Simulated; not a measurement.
# What PBE and HSE06 cost for Si71N95Cl

The system is a supercell of composition Si71N95Cl with a charge of −2 per cell. A run at the HSE06 level (167 atoms, 1×1×1 k mesh) finished in 2.8 min, on 8 threads of an Intel Xeon 6975P-C (Granite Rapids), building on an earlier run. Every run below took under five minutes.

Cell: 167 atoms, edges of 13.273, 13.273 and 11.705 Å, angles of 90°, 90° and 120°, 10.69 Å³ per atom. Single points with forces, run with an electronic-structure code. Settings: a 1×1×1 k mesh; no spin polarisation.

| Method | Basis | Gap (eV) | Largest force (eV/Å) | Wall time | Hardware | Notes |
| --- | --- | --- | --- | --- | --- | --- |
| PBE | PAW (an earlier set), 420 eV | 3.40 | 0.028 | 8.1 s | 8 threads, Intel Xeon 6975P-C (Granite Rapids) | started from an earlier run |
| r²SCAN | PAW (an earlier set), 500 eV | 3.95 | 0.465 | 17 s | 8 threads, Intel Xeon 6975P-C (Granite Rapids) |  |
| HSE06 | PAW (an earlier set), 420 eV | 4.74 | 0.524 | 2.8 min | 8 threads, Intel Xeon 6975P-C (Granite Rapids) | started from an earlier run; also populations and analysis of states |
| HSE06 | PAW (an earlier set), 420 eV | 4.74 | 0.524 | 17 s | 1 × NVIDIA H100 + 4 threads, AMD EPYC 7R13 (Zen 3) | started from an earlier run; also populations and analysis of states |

No ratio to PBE is drawn for r²SCAN, HSE06 (CPU) or HSE06 (GPU), since the runs differ in hardware or settings. From PBE to HSE06 (CPU) the gap goes from 3.40 to 4.74 eV.

The HSE06 (CPU) run was launched with `dft run input.yaml --threads 8 --pin off --max-ram 19783MiB --backend cpu --events-out ev --progress --plain --runs-dir out`.

Each time is the wall time of a single run on a host shared with other jobs, which makes it rough. Other jobs may have used the GPU too. The times of the program are those of a development build of December 2026. Gaps lie between the cell's highest filled and lowest empty level on the k mesh. Results belong to these settings; their convergence is not shown here.
